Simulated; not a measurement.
The cost of calculations on GeSiHS

GeSiHS has 4 atoms, and is taken here as neutral and with spin multiplicity 2. A run at the CCSDT(Q)/cc-pVDZ level (68 basis functions) took 43 s, on 1 thread of an AMD EPYC 9B45 (Zen 5).

Neighbour distances: Ge–S 2.34 Å, Ge–Si 2.29 Å, Si–S 2.13 Å, Ge–H 1.54 Å. Single points, computed with an electronic-structure code. Settings: cc-pVDZ (68 functions). Each one ran with 1 thread of an AMD EPYC 9B45 (Zen 5).

Method          Energy (hartree)  Correlation energy (hartree)  Wall time  Notes
LDA             −2759.55318       –                             1.5 s      unrestricted
PBE             −2764.60874       –                             3.1 s      unrestricted
r²SCAN          −2765.17086       –                             3.9 s      unrestricted
HF              −2762.34566       –                             1.8 s      unrestricted
B3LYP           −2765.31107       –                             2.0 s      unrestricted
HSE06           −2764.70142       –                             2.1 s      unrestricted
ωB97M-V         −2765.07931       –                             8.5 s      unrestricted
B2PLYP          −2764.54702       –                             2.4 s      24 frozen orbitals; unrestricted
RPA@PBE         −2762.81833       −0.51289                      3.9 s      24 frozen orbitals; unrestricted
SC-NEVPT2(9,9)  −2762.63291       –                             8.5 s      frozen core; restricted open-shell
CCSD(T)         −2762.68553       −0.33988                      6.5 s      24 frozen orbitals; unrestricted
CCSDT(Q)        −2762.68893       −0.34327                      43 s       24 frozen orbitals; unrestricted

No ratio to PBE is drawn for the higher levels, because of different settings or searches for a lower state. CCSDT(Q) lies 3.40 millihartree below CCSD(T).

Another geometry was used too. Neighbour distances: Ge–S 2.34 Å, Ge–Si 2.30 Å, Si–S 2.17 Å, Ge–H 1.49 Å. The geometry need not be a minimum. Single points, computed with an electronic-structure code. Settings: cc-pVDZ (68 functions). Hardware for each run: 1 thread of an AMD EPYC 9B45 (Zen 5).

Method  Energy (hartree)  Correlation energy (hartree)  Wall time  Notes
PBE     −2764.60808       –                             1.5 s      unrestricted
MP2     −2762.63468       −0.29439                      3.2 s      24 frozen orbitals; restricted open-shell

No cost ratio is given, since the runs differ in settings.

The CCSDT(Q) run was launched with:
    dft run in.yaml --threads 1 --pin off --events-out ev --progress --plain --max-ram 2393MiB

Each time is the wall time of a single run on a shared host, where other jobs can slow it. The times of the program are those of a development build of December 2026. Unless noted, its times include a search for a lower state from other starts. Results belong to these settings; their convergence is not shown here.
